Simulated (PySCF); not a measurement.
# C4H11FPSi: results and run times by method

C4H11FPSi (SMILES C=CC(CF)[SiH2][PH3+]) has 18 atoms, and is taken here with a charge of +1 and with spin multiplicity 1. An NMR calculation at the PBE0/pcSseg-1 level (188 basis functions) took 25 s in PySCF, on 1 thread of an Arm Neoverse V1. Every run below took under a minute.

Neighbour distances include: Si–P 2.33 Å, Si–C 1.92 Å, C–F 1.40 Å, C–C 1.32 to 1.53 Å. NMR calculations, computed with PySCF 2.14.0 (with in-house routines). Settings: pcSseg-1 (188 functions); density fitting. Each one ran with 1 thread of an Arm Neoverse V1.

| Method | Mean C shielding (ppm) | Mean H shielding (ppm) | HOMO–LUMO gap (eV) | Wall time | Notes |
| --- | --- | --- | --- | --- | --- |
| revPBE | 83.4 | 26.62 | 4.80 | 46 s | continuum solvent, dichloromethane; also field gradients and a triplet excitation |
| PBE0 | 86.6 | 26.61 | 6.26 | 25 s |  |

No ratio is drawn from the two times, since the runs differ in settings.

Each time is the wall time of a single run on a shared host, where other jobs can slow it. Results belong to these settings; their convergence is not shown here.
